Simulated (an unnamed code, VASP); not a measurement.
# Li8Nb7SiO23 at 3 levels of theory: results, times and hardware

The system is a supercell of composition Li8Nb7SiO23 with a charge of +1 per cell. A run at the HSE06 level (39 atoms, 1×1×1 shifted k mesh) needed 30 s in the unnamed code, on 8 threads of an AMD EPYC 7R43 (Zen 3), building on an earlier run.

Cell: 39 atoms, edges of 5.550, 11.101 and 11.101 Å, angles of 55.7°, 11.18 Å³ per atom. Single points with forces, run with the unnamed code. Settings: a 1×1×1 shifted k mesh; no spin polarisation. Each one ran with 8 threads of an AMD EPYC 7R43 (Zen 3).
- PBE (plane waves to 550 eV with PAW (an earlier set)): 4.4 s; gap 3.01 eV, largest force 0.027 eV/Å
- r²SCAN (plane waves to 500 eV with PAW (an earlier set)): 5.3 s; gap 3.38 eV, largest force 0.257 eV/Å
- HSE06 (plane waves to 420 eV with PAW (an earlier set); started from an earlier run; also populations and analysis of states): 30 s; gap 4.49 eV, largest force 0.551 eV/Å

No ratio to PBE is drawn for r²SCAN or HSE06, since the runs differ in settings.

The cell is the same as above. Single points with forces and stress, run with VASP 6.6.1. Settings: no spin polarisation.
- PBE (plane waves to 650 eV with PAW (Li_sv, Nb_sv, O, Si); 1×1×1 mesh): largest force 0.893 eV/Å
- r²SCAN (plane waves to 720 eV with PAW (Li_sv, Nb_sv, O, Si); 1×1×1 shifted mesh; symmetry off): largest force 0.212 eV/Å
- HSE06 (plane waves to 650 eV with PAW (Li_sv, Nb_sv, O, Si); 1×1×1 shifted mesh; PRECFOCK = Fast; symmetry off): largest force 0.549 eV/Å

The HSE06 (unnamed code) run was launched with `dft run input.yaml --threads 8 --pin off --max-ram 19783MiB --backend cpu --events-out ev --progress --plain --runs-dir out`.

Times are wall-clock times, each measured once on a host shared with other jobs, which makes it rough. The times of the unnamed code are those of a development build of December 2026. Gaps lie between the cell's highest filled and lowest empty level on the k mesh. The 1×1×1 mesh is coarse, and a denser one would cost more. The results hold for the settings shown, and need not be converged.
